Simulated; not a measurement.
# How long does r²SCAN take for Si7O16?

The system is a slab of composition Si7O16. A run at the r²SCAN level (23 atoms, 6×5×1 k mesh) needed 5.0 min, on 2 threads of an Intel Xeon Platinum 8259CL (Cascade Lake).

Starting cell: 23 atoms, edges of 4.948, 5.440 and 25.858 Å, angles of 90°. Relaxation of the atoms, computed with an electronic-structure code. Further output: fields on a grid. Settings: plane waves to 420 eV with PAW; a 6×5×1 k mesh; no spin polarisation. PBEsol took 14 min on 2 threads of an Intel Xeon 6975P-C (Granite Rapids). Result: gap 2.78 eV.

Another structure of this composition: 23 atoms, edges of 4.925, 5.417 and 25.820 Å, angles of 90°. Single point with forces, stress and fields on a grid, computed with an electronic-structure code. Settings: plane waves to 500 eV with PAW; a 6×5×1 k mesh; no spin polarisation. r²SCAN took 5.0 min on 2 threads of an Intel Xeon Platinum 8259CL (Cascade Lake). Result: no gap, largest force 0.663 eV/Å.

The forces show that the atoms are well away from equilibrium.

The r²SCAN run was launched with `dft run input.yaml --threads 2 --pin off --max-ram 5120MiB --backend cpu --events-out ev --progress --plain --runs-dir out`.

Each time is the wall time of a single run on a host shared with other jobs, which makes it rough. The program was a development build of December 2026, and later builds may differ in speed. Gaps lie between the cell's highest filled and lowest empty level on the k mesh. Results belong to these settings; their convergence is not shown here.
